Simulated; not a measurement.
# What HF and r²SCAN cost for MgGeSiH4

MgGeSiH4 (SMILES [MgH-]1[SiH2][GeH+]1) has 7 atoms, and is taken here as neutral and with spin multiplicity 1. A run at the r²SCAN-D4/def2-SVP level (88 basis functions) finished in 2.5 s, on 1 thread of an Arm Neoverse V2. Every run below took under ten seconds.

Neighbour distances include: Ge–Si 2.28 Å, Mg–Ge 2.52 Å, Mg–Si 2.73 Å, Ge–H 1.65 Å. Single points, computed with an electronic-structure code. Each run used 1 thread of an Arm Neoverse V2.

| Method | Basis | Energy (hartree) | Wall time | Notes |
| --- | --- | --- | --- | --- |
| r²SCAN-D4 | def2-SVP (88 functions) | −2568.44275 | 2.5 s | no search from other starts |
| HF | STO-3G (40 functions) | −2536.68504 | 0.20 s |  |

No ratio is drawn from the two times, since the runs differ in settings.

The r²SCAN-D4/def2-SVP run was launched with `dft run input.yaml --threads 1 --pin off --max-ram 2610MiB --events-out events.jsonl --progress --plain --runs-dir runs`.

Each time is the wall time of a single run on a shared host, where other jobs can slow it. The program was a development build of December 2026, and later builds may differ in speed. Unless noted, its times include a search for a lower state from other starts. The results hold for the settings shown, and need not be converged.
